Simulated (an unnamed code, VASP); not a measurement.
# Si24O48Cl: results and run times by method

The system is a supercell of composition Si24O48Cl. A run at the HSE06 level (73 atoms, 1×1×1 k mesh) needed 2.7 min in the unnamed code, on 8 threads of an Intel Xeon at 2.7 GHz, building on an earlier run.

Cell: 73 atoms, edges of 10.042, 10.042 and 11.019 Å, angles of 90°, 90° and 120°, 13.18 Å³ per atom. Single points with forces, computed with the unnamed code. Settings: a 1×1×1 k mesh; spin-polarised; total moment held. Each run used 8 threads of an Intel Xeon at 2.7 GHz.
- PBE (plane waves to 420 eV with PAW (an earlier set); started from an earlier run): 5.9 s; gap 0.95 eV, largest force 0.013 eV/Å, net moment 1.00 μB
- r²SCAN (plane waves to 500 eV with PAW (an earlier set)): 27 s; gap 1.43 eV, largest force 0.396 eV/Å, net moment 1.00 μB
- HSE06 (plane waves to 420 eV with PAW (an earlier set); started from an earlier run; also populations, field gradients and analysis of states): 2.7 min; gap 2.61 eV, largest force 0.488 eV/Å, net moment 1.00 μB

No ratio to PBE is drawn for r²SCAN or HSE06, since the runs differ in settings. From PBE to HSE06 the gap goes from 0.95 to 2.61 eV.

The cell is the same as above. Single points with forces, stress and populations, run with VASP 6.6.1. Settings: a 1×1×1 k mesh; spin-polarised; total moment held.
- PBE (plane waves to 520 eV with PAW (Cl, O, Si)): pressure 1.8 GPa, largest force 0.039 eV/Å, net moment 1.00 μB
- r²SCAN (plane waves to 580 eV with PAW (Cl, O, Si)): pressure −3.5 GPa, largest force 0.394 eV/Å, net moment 1.00 μB

The HSE06 run was launched with `dft run input.yaml --threads 8 --pin off --max-ram 19783MiB --backend cpu --events-out ev --progress --plain --runs-dir out`.

Each time is the wall time of a single run on a shared host, where other jobs can slow it. The times of the unnamed code are those of a development build of December 2026. With spin, its times can include a search for a lower state. Gaps lie between the cell's highest filled and lowest empty level on the k mesh. The 1×1×1 mesh is coarse, and a denser one would cost more. The results hold for the settings shown, and need not be converged.
